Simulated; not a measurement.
How long does CCSD(T) take for CCl2F?

CCl2F has 4 atoms, and is taken here with a charge of −1 and with spin multiplicity 1. A run at the CCSD(T)/def2-TZVPPD level (179 basis functions) took 43 s, on 2 threads of an AMD EPYC 7B13 (Zen 3). Every run below took under a minute.

Neighbour distances: C–Cl 1.65 to 1.80 Å. No bond of normal length joins F and CCl2, which come within 2.24 Å. Single points, run with an electronic-structure code. Settings: def2-TZVPPD (179 functions). Hardware for each run: 2 threads of an AMD EPYC 7B13 (Zen 3).

Method     Energy (hartree)  Correlation energy (hartree)  HOMO–LUMO gap (eV)  Wall time  Notes
PBE-D4     −1057.87314       –                             –                   1.5 s
r²SCAN-D4  −1058.24706       –                             –                   2.9 s
B3LYP-D4   −1058.40656       –                             –                   2.6 s
PBE0-D4    −1057.92180       –                             3.57                2.4 s
ωB97M-V    −1058.28285       –                             –                   6.5 s
CCSD(T)    −1057.15558       −0.88856                      –                   43 s       12 frozen orbitals

At the same numerical settings on the same kind of machine, r²SCAN-D4 took about 2.0 times as long as PBE-D4, ωB97M-V about 4.5 times and CCSD(T) about 29 times.

The CCSD(T) run was launched with:
    dft run in.yaml --threads 2 --pin off --events-out ev --progress --plain --max-ram 4352MiB

Each time is the wall time of a single run on a host shared with other jobs, which makes it rough. The times of the program are those of a development build of December 2026. Unless noted, its times include a search for a lower state from other starts. Results belong to these settings; their convergence is not shown here.
